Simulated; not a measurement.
# Rb2SiTe3: results and run times by method

The system is a crystal of composition Rb2SiTe3. A relaxation of cell and atoms at the r²SCAN+rVV10 level (6 atoms, 6×6×2 k mesh) needed 1.8 min, on 2 threads of an AMD EPYC 7R13 (Zen 3).

Starting cell: 6 atoms, space group P-4m2, edges of 4.261, 4.261 and 12.199 Å, angles of 90°, 36.92 Å³ per atom. Relaxation of cell and atoms, computed with an electronic-structure code. Settings: plane waves to 500 eV with PAW; a 6×6×2 k mesh; no spin polarisation. r²SCAN+rVV10 took 1.8 min on 2 threads of an AMD EPYC 7R13 (Zen 3). Result: relaxed volume 36.82 Å³/atom, no gap.

Starting cell: 12 atoms, edges of 4.257, 8.484 and 12.289 Å, angles of 90.1°, 89.4° and 90.3°, 36.98 Å³ per atom. Relaxation of cell and atoms, run with an electronic-structure code. Settings: plane waves to 420 eV with PAW; a 4×2×2 k mesh; no spin polarisation. PBEsol took 2.2 min on one NVIDIA H100 GPU and 2 threads of an AMD EPYC 7R13 (Zen 3). Result: relaxed volume 37.81 Å³/atom, no gap.

The r²SCAN+rVV10 run was launched with `dft run input.yaml --threads 2 --pin off --max-ram 20275MiB --backend cpu --events-out ev --progress --plain --runs-dir out`.

Times are wall-clock times, each measured once on a host shared with other jobs, which makes it rough. Other jobs may have used the GPU too. The times of the program are those of a development build of December 2026. Results belong to these settings; their convergence is not shown here.
